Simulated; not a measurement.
# How long does CCSD(T) take for C2H8BGaO?

C2H8BGaO (SMILES [CH3][GaH][BH]CO) has 13 atoms, and is taken here as neutral and with spin multiplicity 1. A run at the CCSD(T)/def2-TZVPP level (284 basis functions) finished in 10 s, on one NVIDIA H100 GPU and 2 threads of an AMD EPYC 7R13 (Zen 3). Every run below took under a minute.

Neighbour distances include: Ga–C 1.98 Å, Ga–B 2.09 Å, C–O 1.44 Å, B–C 1.56 Å. Single points, run with an electronic-structure code. Each run used one NVIDIA H100 GPU and 2 threads of an AMD EPYC 7R13 (Zen 3).

| Method | Basis | Energy (hartree) | Correlation energy (hartree) | HOMO–LUMO gap (eV) | Dipole (D) | Wall time | Notes |
| --- | --- | --- | --- | --- | --- | --- | --- |
| PBE-D4 | def2-TZVPP (284 functions) | −2105.45714 | – | 3.03 | 2.69 | 3.3 s | also forces |
| r²SCAN-D4 | def2-TZVPP (284 functions) | −2105.86774 | – | 3.58 | 2.76 | 5.5 s | also forces |
| PBE0-D4 | def2-TZVPP (284 functions) | −2105.51894 | – | 5.11 | – | 3.5 s |  |
| ωB97M-V | def2-TZVPP (284 functions) | −2105.78852 | – | 9.17 | 2.87 | 8.5 s | also forces |
| ωB97X-V | def2-TZVPP (284 functions) | −2105.75402 | – | 9.58 | – | 5.5 s |  |
| B2PLYP | def2-TZVPP (284 functions) | −2105.46139 | – | – | – | 3.4 s | 13 frozen orbitals |
| MP2 | def2-QZVPP (557 functions) | −2104.48640 | −1.22084 | – | – | 7.5 s | 13 frozen orbitals |
| CCSD(T) | def2-TZVPP (284 functions) | −2104.22014 | −1.00292 | – | – | 10 s | 13 frozen orbitals |

No ratio to PBE-D4/def2-TZVPP is drawn for the higher levels, because of different settings or a GPU on a shared host. A busy host probably lengthened the run of r²SCAN-D4/def2-TZVPP.

The CCSD(T)/def2-TZVPP run was launched with `dft run in.yaml --threads 2 --pin off --events-out ev --progress --plain --max-ram 22528MiB --backend cuda --devices 0, --max-vram 18GiB`.

Times are wall-clock times, each measured once on a host shared with other jobs, which makes it rough. Other jobs may have used the GPU too. The program was a development build of December 2026, and later builds may differ in speed. Unless noted, its times include a search for a lower state from other starts. Results belong to these settings; their convergence is not shown here.
